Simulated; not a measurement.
# How long does HSE06 take for B2AsN?

The system is a crystal of composition B2AsN. A run at the HSE06 level (8 atoms, 6×6×6 k mesh) finished in 2.1 min, on 4 threads of an Arm Neoverse V2. Every run below took under five minutes.

Cell: 8 atoms, space group I-42d, edges of 5.123 Å, angles of 131.1°, 131.1° and 71.7°, 9.34 Å³ per atom. Single points with forces, stress and bands on a path, run with an electronic-structure code. Settings: no spin polarisation. Hardware for each run: 4 threads of an Arm Neoverse V2.
- PBE (plane waves to 420 eV with PAW; 8×8×8 mesh): 6.2 s; gap 2.08 eV, pressure 2.3 GPa, largest force 0.221 eV/Å
- r²SCAN (plane waves to 500 eV with PAW; 8×8×8 mesh): 8.6 s; gap 2.42 eV, pressure 0.0 GPa, largest force 0.000 eV/Å
- HSE06 (plane waves to 420 eV with PAW; 6×6×6 mesh; also fields on a grid): 2.1 min; gap 2.99 eV, pressure −2.9 GPa, largest force 0.177 eV/Å
- PBE0 (plane waves to 420 eV with PAW; 6×6×6 mesh): 2.1 min; gap 3.70 eV, pressure −2.9 GPa, largest force 0.160 eV/Å

No ratio to PBE is drawn for r²SCAN, HSE06 or PBE0, since the runs differ in settings.

Starting cell: 8 atoms, space group I-42d, edges of 5.134 Å, angles of 131°, 131° and 71.9°, 9.43 Å³ per atom. Relaxation of cell and atoms, computed with an electronic-structure code. Settings: plane waves to 500 eV with PAW; an 8×8×8 k mesh; no spin polarisation. r²SCAN took 34 s on 4 threads of an Arm Neoverse V2. Result: relaxed volume 9.34 Å³/atom, gap 2.42 eV.

The HSE06 run was launched with `dft run input.yaml --threads 4 --pin off --max-ram 6451MiB --backend cpu --events-out ev --progress --plain --runs-dir out`.

Times are wall-clock times, each measured once on a shared host, where other jobs can slow it. The times of the program are those of a development build of December 2026. Gaps are read on the k mesh, which can miss the band edges. Results belong to these settings; their convergence is not shown here.
